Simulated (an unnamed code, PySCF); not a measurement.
# What ωB97X cost for C4H9

C4H9 has 13 atoms, and is taken here with a charge of +1 and with spin multiplicity 3, which need not be its ground state. A run at the ωB97X-D3(BJ)/def2-TZVP level (178 basis functions) finished in 15 s in PySCF, on 1 thread of an Arm Neoverse V2.

Neighbour distances: C–C 1.44 to 1.65 Å, C–H 1.10 to 1.12 Å. Single point, computed with PySCF 2.14.0 (with in-house routines). Settings: def2-TZVP (178 functions); unrestricted; density fitting. ωB97X-D3(BJ) took 15 s on 1 thread of an Arm Neoverse V2. Result: energy −157.53808 hartree.

Another geometry was used too. Neighbour distances: C–C 1.43 to 1.58 Å, C–H 1.08 to 1.10 Å. Single point, run with the unnamed code. Settings: def2-SVP (101 functions); unrestricted; no search from other starts; r²SCAN-D4. Result: energy −157.09948 hartree.

The r²SCAN-D4/def2-SVP run was launched with `dft run input.yaml --threads 1 --pin off --max-ram 2610MiB --events-out events.jsonl --progress --plain --runs-dir runs`.

Times are wall-clock times, each measured once on a shared host, where other jobs can slow it. Results belong to these settings; their convergence is not shown here.
